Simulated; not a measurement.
# C2H7GaMg at 4 levels of theory: results, times and hardware

C2H7GaMg (SMILES [CH3][Ga]([CH3])[MgH]) has 11 atoms, and is taken here as neutral and with spin multiplicity 1. A run at the CCSD(T)/def2-SVP level (113 basis functions) finished in 14 s, on 2 threads of an Intel Xeon at 2.7 GHz. Every run below took under a minute.

Neighbour distances: Mg–Ga 2.67 Å, Ga–C 1.99 Å, Mg–H 1.72 Å, C–H 1.10 to 1.11 Å. Single points, computed with an electronic-structure code. Hardware for each run: 2 threads of an Intel Xeon at 2.7 GHz.

| Method | Basis | Energy (hartree) | Correlation energy (hartree) | HOMO–LUMO gap (eV) | Dipole (D) | Wall time | Notes |
| --- | --- | --- | --- | --- | --- | --- | --- |
| PBE0 | def2-TZVPD (226 functions) | −2204.90605 | – | 4.07 | 0.61 | 9.9 s | also forces |
| MP2 | def2-TZVPP (240 functions) | −2203.47342 | −0.79416 | – | – | 6.9 s | 12 frozen orbitals |
| CCSD(T) | def2-SVP (113 functions) | −2202.87593 | −0.60491 | – | – | 14 s | 12 frozen orbitals |

No ratio to PBE0/def2-TZVPD is drawn for MP2/def2-TZVPP or CCSD(T)/def2-SVP, since the runs differ in settings.

Another geometry was used too. Neighbour distances: Mg–Ga 2.56 Å, Ga–C 2.08 Å, Mg–H 1.69 Å, C–H 1.10 Å. Single point, run with an electronic-structure code. Settings: def2-SVP (113 functions); no search from other starts. r²SCAN-D4 took 2.2 s on 2 threads of an Intel Xeon at 2.7 GHz. Result: energy −2204.86717 hartree.

The CCSD(T)/def2-SVP run was launched with `dft run input.yaml --threads 2 --pin off --max-ram 4350MiB --events-out events.jsonl --progress --plain --runs-dir runs`.

Times are wall-clock times, each measured once on a shared host, where other jobs can slow it. The times of the program are those of a development build of December 2026. Unless noted, its times include a search for a lower state from other starts. Results belong to these settings; their convergence is not shown here.
